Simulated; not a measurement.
# The cost of calculations on C4H3F3Se

C4H3F3Se (SMILES FC1=CC(C(F)F)[Se]1) has 11 atoms, and is taken here as neutral and with spin multiplicity 1. A run at the r²SCAN-D4/def2-SVP level (145 basis functions) needed 2.5 s, on 4 threads of an Arm Neoverse V1. Every run below took under ten seconds.

Neighbour distances: C–Se 1.91 to 2.02 Å, C–F 1.32 to 1.35 Å, C–C 1.33 to 1.51 Å, C–H 1.07 to 1.10 Å. Single points, run with an electronic-structure code. Each one ran with 4 threads of an Arm Neoverse V1.

| Method | Basis | Energy (hartree) | Wall time | Notes |
| --- | --- | --- | --- | --- |
| r²SCAN-D4 | def2-SVP (145 functions) | −2854.39776 | 2.5 s | no search from other starts |
| HF | STO-3G (56 functions) | −2818.98218 | 0.28 s |  |

No cost ratio is given, since the runs differ in settings.

The r²SCAN-D4/def2-SVP run was launched with `dft run input.yaml --threads 4 --pin off --max-ram 7830MiB --events-out events.jsonl --progress --plain --runs-dir runs`.

Times are wall-clock times, each measured once on a shared host, where other jobs can slow it. The times of the program are those of a development build of December 2026. Unless noted, its times include a search for a lower state from other starts. The results hold for the settings shown, and need not be converged.
